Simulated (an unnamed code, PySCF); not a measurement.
# The cost of calculations on C3H2FN2

C3H2FN2 (SMILES Fc1cn[n-]c1) has 8 atoms, and is taken here with a charge of −1 and with spin multiplicity 1.

Neighbour distances include: C–F 1.39 Å, N–N 1.34 Å, C–N 1.34 Å, C–C 1.39 Å. Single points, run with the unnamed code. Hardware for each run: 2 threads of an AMD EPYC 9R45 (Zen 5).

| Method | Basis | Energy (hartree) | HOMO–LUMO gap (eV) | Wall time | Notes |
| --- | --- | --- | --- | --- | --- |
| r²SCAN-D4 | def2-SVPD (139 functions) | −324.46668 | 5.18 | 0.74 s | no search from other starts |
| HF | STO-3G (32 functions) | −318.73554 | – | 0.08 s |  |

No cost ratio is given, since the runs differ in settings.

Another geometry was used too. Neighbour distances include: C–F 1.41 Å, N–N 1.33 Å, C–N 1.35 Å, C–C 1.39 to 1.40 Å. The geometry need not be a minimum. TDDFT calculation with polarisability, computed with PySCF 2.14.0 (with in-house routines). Settings: def2-SVPD (139 functions); density fitting; PBE0 (5 singlets). Result: lowest singlet excitation 5.12 eV, HOMO–LUMO gap 6.22 eV.

The r²SCAN-D4/def2-SVPD run was launched with `dft run input.yaml --threads 2 --pin off --max-ram 5220MiB --events-out events.jsonl --progress --plain --runs-dir runs`.

Times are wall-clock times, each measured once on a host shared with other jobs, which makes it rough. The unnamed code was a development build of December 2026, and later builds may differ in speed. Unless noted, its times include a search for a lower state from other starts. The results hold for the settings shown, and need not be converged.
